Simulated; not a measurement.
# What PBE0 and CCSD(T) cost for CBBrZn

CBBrZn has 4 atoms, and is taken here as neutral and with spin multiplicity 3, which need not be its ground state. A run at the CCSD(T)/def2-TZVP level (158 basis functions) needed 71 s, on 2 threads of an Arm Neoverse V1. Every run below took under five minutes.

Neighbour distances: B–Br 1.85 Å, Zn–C 1.95 Å, B–C 1.38 Å. Single points, computed with an electronic-structure code. Settings: unrestricted. Hardware for each run: 2 threads of an Arm Neoverse V1.
- PBE0 (def2-TZVPD, 182 functions; also forces): 13 s; energy −4415.78001 hartree, dipole 0.29 D
- CCSD(T) (def2-TZVP, 158 functions; 16 frozen orbitals): 71 s; energy −4413.81071 hartree, correlation energy −1.10321 hartree

No cost ratio is given, since the runs differ in settings.

The CCSD(T)/def2-TZVP run was launched with `dft run input.yaml --threads 2 --pin off --max-ram 4350MiB --events-out events.jsonl --progress --plain --runs-dir runs`.

Times are wall-clock times, each measured once on a host shared with other jobs, which makes it rough. The times of the program are those of a development build of December 2026. Unless noted, its times include a search for a lower state from other starts. Results belong to these settings; their convergence is not shown here.
